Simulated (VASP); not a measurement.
ZrNbO4: results and run times by method

The system is a crystal of composition ZrNbO4. A run at the r²SCAN level (12 atoms, 6×6×6 k mesh) needed 3.7 min in VASP, with 8 MPI ranks on an Intel Xeon Platinum 8488C (Sapphire Rapids). Every run below took under ten minutes.

Cell: 12 atoms, space group Pc, edges of 5.129, 5.153 and 5.335 Å, angles of 90°, 101.8° and 90°, 11.50 Å³ per atom. Single points with forces and stress, run with VASP 6.6.1. Settings: plane waves to 520 eV with PAW (Nb_sv, O, Zr_sv); no spin polarisation.

Method  k mesh  Gap (eV)  Pressure (GPa)  Largest force (eV/Å)  Wall time  Hardware
PBE     5×5×5   none      −0.2            0.016                 5.2 min    1 MPI rank, Intel Xeon Platinum 8488C (Sapphire Rapids)
r²SCAN  6×6×6   none      −3.7            0.100                 3.7 min    8 MPI ranks, Intel Xeon Platinum 8488C (Sapphire Rapids)

No ratio is drawn from the two times, since the runs differ in hardware and settings.

The r²SCAN run was launched with:
    mpirun -np 8 vasp_std > vasp.out

Times are wall-clock times, each measured once on a host shared with other jobs, which makes it rough. The results hold for the settings shown, and need not be converged.
